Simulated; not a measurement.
# What PBE and CCSD(T) cost for C2H10GeSi

C2H10GeSi (SMILES C[SiH2][GeH2][CH3]) has 14 atoms, and is taken here as neutral and with spin multiplicity 1. A run at the CCSD(T)/def2-TZVPP level (292 basis functions) needed 4.0 s, on one NVIDIA H100 GPU and 2 threads of an AMD EPYC 7R13 (Zen 3).

Neighbour distances include: Ge–Si 2.38 Å, Ge–C 1.96 Å, Si–C 1.88 Å, Ge–H 1.54 Å. Single points, run with an electronic-structure code. Each run used one NVIDIA H100 GPU and 2 threads of an AMD EPYC 7R13 (Zen 3).

| Method | Basis | Energy (hartree) | Correlation energy (hartree) | HOMO–LUMO gap (eV) | Dipole (D) | Wall time | Notes |
| --- | --- | --- | --- | --- | --- | --- | --- |
| PBE-D4 | def2-TZVPP (292 functions) | −2448.19188 | – | 6.07 | 1.19 | 5.0 s | also forces |
| r²SCAN-D4 | def2-TZVPP (292 functions) | −2448.69129 | – | 6.71 | 1.20 | 4.8 s | also forces |
| PBE0-D4 | def2-TZVPP (292 functions) | −2448.29800 | – | 7.94 | – | 2.4 s |  |
| ωB97M-V | def2-TZVPP (292 functions) | −2448.56940 | – | 11.53 | 1.11 | 3.2 s | also forces |
| ωB97X-V | def2-TZVPP (292 functions) | −2448.52139 | – | 12.07 | – | 2.7 s |  |
| B2PLYP | def2-TZVPP (292 functions) | −2448.20127 | – | – | – | 2.8 s | 16 frozen orbitals |
| MP2 | def2-QZVPP (573 functions) | −2447.01631 | −1.05050 | – | – | 7.0 s | 16 frozen orbitals |
| CCSD(T) | def2-TZVPP (292 functions) | −2446.75271 | −0.84161 | – | – | 4.0 s | 16 frozen orbitals |

No ratio to PBE-D4/def2-TZVPP is drawn for the higher levels, because of different settings or a GPU on a shared host. A busy host probably lengthened these runs.

The CCSD(T)/def2-TZVPP run was launched with `dft run in.yaml --threads 2 --pin off --events-out ev --progress --plain --max-ram 22528MiB --backend cuda --devices 0, --max-vram 18GiB`.

Each time is the wall time of a single run on a host shared with other jobs, which makes it rough. Other jobs may have used the GPU too. The program was a development build of December 2026, and later builds may differ in speed. Unless noted, its times include a search for a lower state from other starts. The results hold for the settings shown, and need not be converged.
